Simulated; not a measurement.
# CH4F2O2Si: results and run times by method

CH4F2O2Si (SMILES CO[Si](O)(F)F) has 10 atoms, and is taken here as neutral and with spin multiplicity 1. A run at the CCSD(T)/def2-TZVPP level (253 basis functions) needed 3.2 min, on 4 threads of an Arm Neoverse V2.

Neighbour distances include: Si–F 1.58 Å, Si–O 1.61 Å, C–O 1.42 Å, O–H 0.96 Å. Single points, computed with an electronic-structure code. Each one ran with 4 threads of an Arm Neoverse V2.

| Method | Basis | Energy (hartree) | Correlation energy (hartree) | HOMO–LUMO gap (eV) | Dipole (D) | Wall time | Notes |
| --- | --- | --- | --- | --- | --- | --- | --- |
| BLYP-D4 | def2-TZVPP (253 functions) | −680.51875 | – | 6.90 | – | 1.8 s |  |
| revPBE-D4 | def2-TZVPP (253 functions) | −680.38038 | – | 7.06 | – | 1.6 s |  |
| B97M-V | def2-TZVPP (253 functions) | −680.37582 | – | 7.79 | – | 8.0 s |  |
| r²SCAN-D4 | def2-TZVPP (253 functions) | −680.36780 | – | 8.06 | 2.56 | 3.8 s | also forces |
| HSE06-D4 | def2-TZVPP (253 functions) | −680.02641 | – | 8.85 | – | 2.6 s |  |
| PBE0-D4 | def2-TZVPP (253 functions) | −680.05013 | – | 9.64 | – | 2.4 s |  |
| r²SCAN0-D4 | def2-TZVPP (253 functions) | −680.31338 | – | 10.33 | – | 3.8 s |  |
| PBE-QIDH | def2-TZVPP (253 functions) | −679.92131 | – | – | – | 4.4 s | 10 frozen orbitals |
| MP2 | def2-QZVPP (475 functions) | −679.57054 | −1.36303 | – | – | 16 s | 10 frozen orbitals |
| RPA@PBE | def2-TZVPP (253 functions) | −680.02465 | −1.91989 | – | – | 4.5 s | 10 frozen orbitals |
| CCSD(T) | def2-TZVPP (253 functions) | −679.49212 | −1.31383 | – | – | 3.2 min | 10 frozen orbitals |

On like hardware and at like settings, PBE-QIDH/def2-TZVPP took about 2.5 times as long as BLYP-D4/def2-TZVPP, RPA@PBE/def2-TZVPP about 2.6 times and CCSD(T)/def2-TZVPP about 110 times. No ratio to BLYP-D4/def2-TZVPP is drawn for r²SCAN-D4/def2-TZVPP or MP2/def2-QZVPP, since the runs differ in settings.

The CCSD(T)/def2-TZVPP run was launched with `dft run in.yaml --threads 4 --pin off --events-out ev --progress --plain --max-ram 10444MiB`.

Each time is the wall time of a single run on a host shared with other jobs, which makes it rough. The program was a development build of December 2026, and later builds may differ in speed. Unless noted, its times include a search for a lower state from other starts. Results belong to these settings; their convergence is not shown here.
